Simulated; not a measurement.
Timings for Mg3CdO4: PBE and r²SCAN

The system is a crystal of composition Mg3CdO4. A run at the r²SCAN level (8 atoms, 12×12×4 k mesh) finished in 60 s, on 1 thread of an Arm Neoverse V2.

Cell: 8 atoms, space group P3m1, edges of 3.367, 3.367 and 10.849 Å, angles of 90°, 90° and 120°, 13.31 Å³ per atom. Single points with forces and stress, run with an electronic-structure code. Settings: no spin polarisation. Hardware for each run: 1 thread of an Arm Neoverse V2.

Method  Basis        k mesh   Gap (eV)  Pressure (GPa)  Largest force (eV/Å)  Wall time
PBE     PAW, 420 eV  6×6×2    1.25      0.0             0.002                 4.9 s
r²SCAN  PAW, 500 eV  12×12×4  1.66      −3.7            0.130                 60 s

No cost ratio is given, since the runs differ in settings.

The r²SCAN run was launched with:
    dft run input.yaml --threads 1 --pin off --max-ram 2560MiB --backend cpu --events-out ev --progress --plain --runs-dir out

Times are wall-clock times, each measured once on a host shared with other jobs, which makes it rough. The program was a development build of December 2026, and later builds may differ in speed. Gaps are read on the k mesh, which can miss the band edges. The results hold for the settings shown, and need not be converged.
